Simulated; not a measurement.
# The cost of calculations on CH4FGaS

CH4FGaS (SMILES [CH3][Ga]([F])[SH]) has 8 atoms, and is taken here as neutral and with spin multiplicity 1. A run at the CCSD(T)/def2-TZVPP level (208 basis functions) finished in 82 s, on 4 threads of an Arm Neoverse V1. Every run below took under five minutes.

Neighbour distances include: Ga–S 2.19 Å, Ga–F 1.76 Å, Ga–C 1.95 Å, S–H 1.34 Å. Single points, computed with an electronic-structure code. Each run used 4 threads of an Arm Neoverse V1.

| Method | Basis | Energy (hartree) | Correlation energy (hartree) | HOMO–LUMO gap (eV) | Dipole (D) | Wall time | Notes |
| --- | --- | --- | --- | --- | --- | --- | --- |
| PBE-D4 | def2-TZVPP (208 functions) | −2462.95913 | – | 5.14 | 3.27 | 1.9 s | also forces |
| r²SCAN-D4 | def2-TZVPP (208 functions) | −2463.46952 | – | 5.70 | 3.37 | 4.0 s | also forces |
| B3LYP-D4 | def2-TZVPP (208 functions) | −2463.65158 | – | 6.63 | 3.37 | 3.6 s | also forces |
| PBE0-D4 | def2-TZVPP (208 functions) | −2463.03728 | – | 7.16 | – | 2.4 s |  |
| ωB97X-V | def2-TZVPP (208 functions) | −2463.28697 | – | 11.46 | – | 6.5 s |  |
| B2PLYP | def2-TZVPP (208 functions) | −2462.98899 | – | – | – | 4.0 s | 16 frozen orbitals |
| MP2 | def2-QZVPP (393 functions) | −2461.77426 | −1.13082 | – | – | 14 s | 16 frozen orbitals |
| CCSD(T) | def2-TZVPP (208 functions) | −2461.47490 | −0.88966 | – | – | 82 s | 16 frozen orbitals |

With matching settings and hardware, r²SCAN-D4/def2-TZVPP took about 2.0 times as long as PBE-D4/def2-TZVPP, and B3LYP-D4/def2-TZVPP about 1.9 times. No ratio to PBE-D4/def2-TZVPP is drawn for the other higher levels, since the runs differ in settings.

The CCSD(T)/def2-TZVPP run was launched with `dft run in.yaml --threads 4 --pin off --events-out ev --progress --plain --max-ram 10444MiB`.

Times are wall-clock times, each measured once on a host shared with other jobs, which makes it rough. The program was a development build of December 2026, and later builds may differ in speed. Unless noted, its times include a search for a lower state from other starts. Results belong to these settings; their convergence is not shown here.
